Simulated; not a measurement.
Timings for C2H2N: PBE, full CI and more

C2H2N (SMILES [CH2-]C#N) has 5 atoms, and is taken here with a charge of −1 and with spin multiplicity 3, which need not be its ground state. A run at the full CI/STO-3G level (17 basis functions) finished in 84 s, on 1 thread of an Arm Neoverse V1. Every run below took under five minutes.

Neighbour distances: C–N 1.18 Å, C–C 1.35 Å, C–H 1.09 Å. Single points, run with an electronic-structure code. Settings: STO-3G (17 functions); unrestricted. Hardware for each run: 1 thread of an Arm Neoverse V1.

Method    Energy (hartree)  Correlation energy (hartree)  Wall time  Notes
BLYP      −130.06704        –                             1.6 s
PBE       −129.97034        –                             1.6 s
r²SCAN    −130.07602        –                             3.9 s
HF        −129.33878        –                             0.12 s
B3LYP     −130.13059        –                             1.9 s
HSE06     −129.98411        –                             2.3 s
ωB97M-V   −130.11094        –                             24 s
B2PLYP    −129.90832        –                             2.1 s      3 frozen orbitals
MP2       −129.45643        −0.11765                      0.14 s     3 frozen orbitals
RPA@PBE   −129.57787        −0.26358                      2.1 s      3 frozen orbitals
CCSD(T)   −129.50034        −0.16156                      0.30 s     3 frozen orbitals
CCSDT     −129.50098        −0.16220                      1.4 s      3 frozen orbitals
CCSDT(Q)  −129.50149        −0.16271                      1.8 s      3 frozen orbitals
CCSDTQ    −129.50161        −0.16283                      84 s       3 frozen orbitals
full CI   −129.50161        –                             84 s       3 frozen orbitals

No ratio to PBE is drawn for the higher levels, because of different settings or searches for a lower state. CCSDTQ lies 1.27 millihartree below CCSD(T).

The full CI run was launched with:
    dft run input.yaml --threads 1 --pin off --max-ram 2610MiB --events-out events.jsonl --progress --plain --runs-dir runs

Each time is the wall time of a single run on a shared host, where other jobs can slow it. The times of the program are those of a development build of December 2026. Unless noted, its times include a search for a lower state from other starts. Results belong to these settings; their convergence is not shown here.
